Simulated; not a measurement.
What LDA and CCSD(T) cost for ZnBNH4

ZnBNH4 (SMILES [BH2][Zn][NH2]) has 7 atoms, and is taken here as neutral and with spin multiplicity 1. A run at the CCSD(T)/def2-TZVPP level (182 basis functions) finished in 54 s, on 2 threads of an Arm Neoverse V1.

Neighbour distances: Zn–N 1.81 Å, Zn–B 2.04 Å, N–H 1.01 Å, B–H 1.20 Å. Single points, computed with an electronic-structure code. Each run used 2 threads of an Arm Neoverse V1.

Method      Basis                       Energy (hartree)  Correlation energy (hartree)  HOMO–LUMO gap (eV)  Dipole (D)  Wall time  Notes
LDA         def2-TZVPP (182 functions)  −1857.73633       –                             2.11                –           1.2 s
BLYP-D4     def2-TZVPP (182 functions)  −1861.45685       –                             2.21                –           2.6 s
B97M-V      def2-TZVPP (182 functions)  −1861.03849       –                             2.62                –           8.5 s
r²SCAN-D4   def2-TZVPP (182 functions)  −1861.33108       –                             2.69                0.61        5.5 s      also forces
HSE06-D4    def2-TZVPP (182 functions)  −1861.03580       –                             3.49                –           3.0 s
PBE0-D4     def2-TZVPP (182 functions)  −1861.04285       –                             4.27                –           2.8 s
r²SCAN0-D4  def2-TZVPP (182 functions)  −1861.28206       –                             4.63                –           5.0 s
B2PLYP      def2-TZVPP (182 functions)  −1861.04349       –                             –                   –           6.0 s      11 frozen orbitals
MP2         def2-QZVPP (334 functions)  −1860.19360       −0.89407                      –                   –           15 s       11 frozen orbitals
RPA@PBE     def2-TZVPP (182 functions)  −1860.39370       −1.20234                      –                   –           4.6 s      11 frozen orbitals
CCSD(T)     def2-TZVPP (182 functions)  −1860.09199       −0.83859                      –                   –           54 s       11 frozen orbitals

With matching settings and hardware, B2PLYP/def2-TZVPP took about 4.8 times as long as LDA/def2-TZVPP, RPA@PBE/def2-TZVPP about 3.6 times and CCSD(T)/def2-TZVPP about 43 times. No ratio to LDA/def2-TZVPP is drawn for r²SCAN-D4/def2-TZVPP or MP2/def2-QZVPP, since the runs differ in settings.

The CCSD(T)/def2-TZVPP run was launched with:
    dft run in.yaml --threads 2 --pin off --events-out ev --progress --plain --max-ram 4352MiB

Each time is the wall time of a single run on a shared host, where other jobs can slow it. The program was a development build of December 2026, and later builds may differ in speed. Unless noted, its times include a search for a lower state from other starts. Results belong to these settings; their convergence is not shown here.
